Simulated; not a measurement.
What r²SCAN and CCSD(T) cost for SiH4SO3

SiH4SO3 (SMILES O[SiH](O)OS) has 9 atoms, and is taken here as neutral and with spin multiplicity 1. A run at the CCSD(T)/def2-SVP level (98 basis functions) finished in 11 s, on 2 threads of an Intel Xeon at 2.7 GHz. Every run below took under a minute.

Neighbour distances include: S–O 1.68 Å, Si–O 1.65 to 1.68 Å, S–H 1.36 Å, Si–H 1.48 Å. Single points, run with an electronic-structure code. Each run used 2 threads of an Intel Xeon at 2.7 GHz.

Method   Basis                       Energy (hartree)  Correlation energy (hartree)  HOMO–LUMO gap (eV)  Dipole (D)  Wall time  Notes
PBE0     def2-TZVPD (245 functions)  −915.51178        –                             5.97                1.11        10 s       also forces
MP2      def2-TZVPP (233 functions)  −914.65211        −1.01043                      –                   –           8.7 s      13 frozen orbitals
CCSD(T)  def2-SVP (98 functions)     −913.92364        −0.83512                      –                   –           11 s       13 frozen orbitals

No ratio to PBE0/def2-TZVPD is drawn for MP2/def2-TZVPP or CCSD(T)/def2-SVP, since the runs differ in settings.

Another geometry was used too. Neighbour distances include: S–O 1.66 Å, Si–O 1.61 to 1.64 Å, S–H 1.35 Å, Si–H 1.45 Å. Single point, computed with an electronic-structure code. Settings: def2-SVP (98 functions); no search from other starts. r²SCAN-D4 took 2.3 s on 2 threads of an Intel Xeon at 2.7 GHz. Result: energy −915.29808 hartree.

The CCSD(T)/def2-SVP run was launched with:
    dft run input.yaml --threads 2 --pin off --max-ram 4350MiB --events-out events.jsonl --progress --plain --runs-dir runs

Times are wall-clock times, each measured once on a host shared with other jobs, which makes it rough. The times of the program are those of a development build of December 2026. Unless noted, its times include a search for a lower state from other starts. The results hold for the settings shown, and need not be converged.
